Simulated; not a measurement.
# CH5GeNSSi at 3 levels of theory: results, times and hardware

CH5GeNSSi (SMILES N#C[SiH](S)[GeH3]) has 10 atoms, and is taken here as neutral and with spin multiplicity 1. A run at the CCSD(T)/def2-SVP level (121 basis functions) needed 9.6 s, on 2 threads of an Intel Xeon 6975P-C (Granite Rapids). Every run below took under ten seconds.

Neighbour distances include: Ge–Si 2.38 Å, Si–S 2.14 Å, Si–C 1.86 Å, C–N 1.16 Å. Single points, run with an electronic-structure code. Each run used 2 threads of an Intel Xeon 6975P-C (Granite Rapids).
- MP2 (def2-TZVPP, 264 functions; 21 frozen orbitals): 6.3 s; energy −2858.04448 hartree, correlation energy −0.89420 hartree
- CCSD(T) (def2-SVP, 121 functions; 21 frozen orbitals): 9.6 s; energy −2857.34105 hartree, correlation energy −0.80827 hartree

No cost ratio is given, since the runs differ in settings.

Another geometry was used too. Neighbour distances include: Ge–Si 2.34 Å, Si–S 2.15 Å, Si–C 1.87 Å, C–N 1.15 Å. Single point, computed with an electronic-structure code. Settings: def2-SVP (121 functions); no search from other starts. r²SCAN-D4 took 1.2 s on 2 threads of an Intel Xeon 6975P-C (Granite Rapids). Result: energy −2859.90355 hartree, HOMO–LUMO gap 5.13 eV.

The CCSD(T)/def2-SVP run was launched with `dft run input.yaml --threads 2 --pin off --max-ram 5220MiB --events-out events.jsonl --progress --plain --runs-dir runs`.

Times are wall-clock times, each measured once on a host shared with other jobs, which makes it rough. The times of the program are those of a development build of December 2026. Unless noted, its times include a search for a lower state from other starts. The results hold for the settings shown, and need not be converged.
